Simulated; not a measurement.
# C2H4N2O: results and run times by method

C2H4N2O (SMILES NC1(O)C=N1) has 9 atoms, and is taken here as neutral and with spin multiplicity 1. A run at the CCSD(T)/def2-TZVPP level (211 basis functions) needed 1.8 min, on 2 threads of an Arm Neoverse V2.

Neighbour distances include: C–O 1.38 Å, C–N 1.27 to 1.49 Å, C–C 1.43 Å, O–H 0.96 Å. Single points, run with an electronic-structure code. Each run used 2 threads of an Arm Neoverse V2.

| Method | Basis | Energy (hartree) | Correlation energy (hartree) | HOMO–LUMO gap (eV) | Dipole (D) | Wall time | Notes |
| --- | --- | --- | --- | --- | --- | --- | --- |
| LDA | def2-TZVPP (211 functions) | −261.24796 | – | 3.20 | – | 1.3 s |  |
| BLYP-D4 | def2-TZVPP (211 functions) | −263.31796 | – | 3.35 | – | 2.1 s |  |
| B97M-V | def2-TZVPP (211 functions) | −263.33703 | – | 4.00 | – | 9.5 s |  |
| r²SCAN-D4 | def2-TZVPP (211 functions) | −263.23583 | – | 3.76 | 1.03 | 4.8 s | also forces |
| HF | aug-cc-pVTZ (322 functions) | −261.84324 | – | – | 1.39 | 2.1 s | density fitting; also forces |
| HSE06-D4 | def2-TZVPP (211 functions) | −263.07198 | – | 5.03 | – | 2.9 s |  |
| PBE0-D4 | def2-TZVPP (211 functions) | −263.08539 | – | 5.82 | – | 2.8 s |  |
| r²SCAN0-D4 | def2-TZVPP (211 functions) | −263.19709 | – | 6.10 | – | 5.0 s |  |
| PBE-QIDH | def2-TZVPP (211 functions) | −263.03808 | – | – | – | 5.5 s | 5 frozen orbitals |
| MP2 | def2-QZVPP (405 functions) | −262.89260 | −1.03088 | – | – | 22 s | 5 frozen orbitals |
| RPA@PBE | def2-TZVPP (211 functions) | −263.28305 | −1.48501 | – | – | 5.5 s | 5 frozen orbitals |
| CCSD(T) | def2-TZVPP (211 functions) | −262.86953 | −1.01996 | – | – | 1.8 min | 5 frozen orbitals |

On like hardware and at like settings, PBE-QIDH/def2-TZVPP took about 4.2 times as long as LDA/def2-TZVPP, RPA@PBE/def2-TZVPP about 4.2 times and CCSD(T)/def2-TZVPP about 82 times. No ratio to LDA/def2-TZVPP is drawn for r²SCAN-D4/def2-TZVPP or MP2/def2-QZVPP, since the runs differ in settings.

The CCSD(T)/def2-TZVPP run was launched with `dft run in.yaml --threads 2 --pin off --events-out ev --progress --plain --max-ram 4352MiB`.

Times are wall-clock times, each measured once on a host shared with other jobs, which makes it rough. The program was a development build of December 2026, and later builds may differ in speed. Unless noted, its times include a search for a lower state from other starts. The results hold for the settings shown, and need not be converged.
